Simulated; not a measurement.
# What r²SCAN and CCSD(T) cost for SiN2H3F

SiN2H3F (SMILES NN=[SiH]F) has 7 atoms, and is taken here as neutral and with spin multiplicity 1. A run at the CCSD(T)/def2-TZVP level (148 basis functions) needed 34 s, on 1 thread of an Intel Xeon Platinum 8259CL (Cascade Lake). Every run below took under a minute.

Neighbour distances include: Si–F 1.60 Å, Si–N 1.61 Å, N–N 1.42 Å, Si–H 1.45 Å. Single points, run with an electronic-structure code. Each one ran with 1 thread of an Intel Xeon Platinum 8259CL (Cascade Lake).

| Method | Basis | Energy (hartree) | HOMO–LUMO gap (eV) | Wall time | Notes |
| --- | --- | --- | --- | --- | --- |
| r²SCAN-D4 | def2-SVP (75 functions) | −500.22250 | 3.13 | 1.6 s | no search from other starts |
| HF | STO-3G (27 functions) | −492.74730 | – | 0.22 s |  |

No ratio is drawn from the two times, since the runs differ in settings.

Another geometry was used too. Neighbour distances include: Si–F 1.62 Å, Si–N 1.57 Å, N–N 1.34 Å, Si–H 1.46 Å. Single point, computed with an electronic-structure code. Settings: def2-TZVP (148 functions). CCSD(T) (8 frozen orbitals) took 34 s on 1 thread of an Intel Xeon Platinum 8259CL (Cascade Lake). Result: energy −499.91452 hartree, correlation energy −0.82554 hartree.

The CCSD(T)/def2-TZVP run was launched with `dft run input.yaml --threads 1 --pin off --max-ram 2610MiB --events-out events.jsonl --progress --plain --runs-dir runs`.

Times are wall-clock times, each measured once on a shared host, where other jobs can slow it. The times of the program are those of a development build of December 2026. Unless noted, its times include a search for a lower state from other starts. The results hold for the settings shown, and need not be converged.
